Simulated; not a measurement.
# Timings for InIF2: PBE0, CCSD(T) and more

InIF2 (SMILES [F][In]([F])[I]) has 4 atoms, and is taken here as neutral and with spin multiplicity 3, which need not be its ground state. A run at the CCSD(T)/def2-SVP level (80 basis functions) needed 26 s, on 2 threads of an Arm Neoverse V2. Every run below took under a minute.

Neighbour distances: In–I 2.99 Å, In–F 1.97 to 2.07 Å. Single points, computed with an electronic-structure code. Settings: unrestricted; core potential. Each one ran with 2 threads of an Arm Neoverse V2.

| Method | Basis | Energy (hartree) | Correlation energy (hartree) | Wall time | Notes |
| --- | --- | --- | --- | --- | --- |
| MP2 | def2-TZVPP (162 functions) | −686.12113 | −1.24552 | 14 s | 10 frozen orbitals |
| CCSD(T) | def2-SVP (80 functions) | −685.17881 | −0.57842 | 26 s | 10 frozen orbitals |

No cost ratio is given, since the runs differ in settings.

Another geometry was used too. Neighbour distances: In–I 2.62 Å, In–F 1.94 Å. Single point, computed with an electronic-structure code. Settings: def2-TZVPD (195 functions); unrestricted; core potential. PBE0 took 24 s on 2 threads of an Arm Neoverse V2. Result: energy −687.41560 hartree.

The CCSD(T)/def2-SVP run was launched with `dft run input.yaml --threads 2 --pin off --max-ram 5220MiB --events-out events.jsonl --progress --plain --runs-dir runs`.

Each time is the wall time of a single run on a shared host, where other jobs can slow it. The times of the program are those of a development build of December 2026. Unless noted, its times include a search for a lower state from other starts. Results belong to these settings; their convergence is not shown here.
